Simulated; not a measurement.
# Timings for Bi8H12O18: PBE, PBE0 and more

Bi8H12O18 has 38 atoms, and is taken here with a charge of +1 and with spin multiplicity 2. A run at the PBE0-D4/def2-SVP level (520 basis functions) needed 16 s, on one NVIDIA H100 GPU and 2 threads of an AMD EPYC 7R13 (Zen 3). Every run below took under a minute.

Neighbour distances: Bi–Bi 3.35 to 3.68 Å, Bi–O 2.05 to 2.64 Å, O–H 0.97 to 1.00 Å. Single points, computed with an electronic-structure code. Settings: def2-SVP (520 functions); unrestricted; no search from other starts; density fitting; core potential. Each one ran with one NVIDIA H100 GPU and 2 threads of an AMD EPYC 7R13 (Zen 3).

| Method | Energy (hartree) | Wall time | Notes |
| --- | --- | --- | --- |
| PBE-D4 | −3076.45325 | 9.1 s | started from an earlier run |
| B97M-V | −3077.05027 | 15 s | started from an earlier run |
| PBE0-D4 | −3076.06588 | 16 s |  |

No ratio to PBE-D4 is drawn for B97M-V or PBE0-D4, because of different settings or a start from an earlier run.

The PBE0-D4 run was launched with `dft run in.yaml --threads 2 --pin off --events-out ev --progress --plain --max-ram 22528MiB --backend cuda --devices 0, --max-vram 18GiB`.

Times are wall-clock times, each measured once on a shared host, where other jobs can slow it. Other jobs may have used the GPU too. The times of the program are those of a development build of December 2026. Results belong to these settings; their convergence is not shown here.
